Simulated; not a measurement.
# How long does RPA@PBE take for PbI2?

PbI2 has 3 atoms, and is taken here as neutral and with spin multiplicity 3, which need not be its ground state. A run at the RPA@PBE/def2-TZVP level (150 basis functions) took 7.0 s, on 4 threads of an Arm Neoverse V1, building on an earlier run. Every run below took under a minute.

Neighbour distances: Pb–I 2.87 Å. Single points, run with an electronic-structure code. Settings: def2-TZVP (150 functions); unrestricted; no search from other starts; core potential; started from an earlier run. Hardware for each run: 4 threads of an Arm Neoverse V1.

| Method | Energy (hartree) | Correlation energy (hartree) | Wall time | Notes |
| --- | --- | --- | --- | --- |
| PBE-D4 | −788.34432 | – | 2.6 s |  |
| B97M-V | −788.29167 | – | 11 s |  |
| r²SCAN-D4 | −788.65526 | – | 6.5 s |  |
| PBE0-D4 | −788.35922 | – | 4.5 s |  |
| r²SCAN0-D4 | −788.54407 | – | 8.0 s |  |
| ωB97M-V | −788.21303 | – | 22 s |  |
| PBE-QIDH | −787.81761 | – | 9.0 s | 12 frozen orbitals |
| MP2 | −786.56251 | −1.35308 | 4.1 s | 12 frozen orbitals |
| RPA@PBE | −786.85568 | −1.69379 | 7.0 s | 12 frozen orbitals |

No ratio to PBE-D4 is drawn for the higher levels, because of a start from an earlier run.

The RPA@PBE run was launched with `dft run in.yaml --threads 4 --pin off --events-out ev --progress --plain --max-ram 3916MiB`.

Each time is the wall time of a single run on a host shared with other jobs, which makes it rough. The program was a development build of December 2026, and later builds may differ in speed. The results hold for the settings shown, and need not be converged.
